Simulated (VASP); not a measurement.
# PtSnH: results and run times by method

The system is a crystal of composition PtSnH. A run at the r²SCAN level (9 atoms, 5×5×8 k mesh) needed 14 min in VASP, with 1 MPI rank on an AMD EPYC (Zen 5).

Cell: 9 atoms, space group P-62m, edges of 6.867, 6.867 and 3.362 Å, angles of 90°, 90° and 60°, 15.25 Å³ per atom. Single points with forces and stress, run with VASP 6.6.1. Settings: no spin polarisation. Each one ran with 1 MPI rank on an AMD EPYC (Zen 5).

| Method | Basis | k mesh | Gap (eV) | Pressure (GPa) | Largest force (eV/Å) | Wall time | Notes |
| --- | --- | --- | --- | --- | --- | --- | --- |
| LDA | PAW (H, Pt, Sn_d), 500 eV | 3×3×5 | none | 11.3 | 3.714 | 43 s |  |
| r²SCAN | PAW (H, Pt, Sn_d), 520 eV | 5×5×8 | none | 17.3 | 3.687 | 14 min | also fields on a grid |

No ratio is drawn from the two times, since the runs differ in settings. The forces show that the atoms are well away from equilibrium. The time of r²SCAN includes a first step with PBE, which took 2.9 min.

Each step of the r²SCAN run was launched with `mpirun -np 1 vasp_std > vasp.out`.

Times are wall-clock times, each measured once on a host shared with other jobs, which makes it rough. The results hold for the settings shown, and need not be converged.
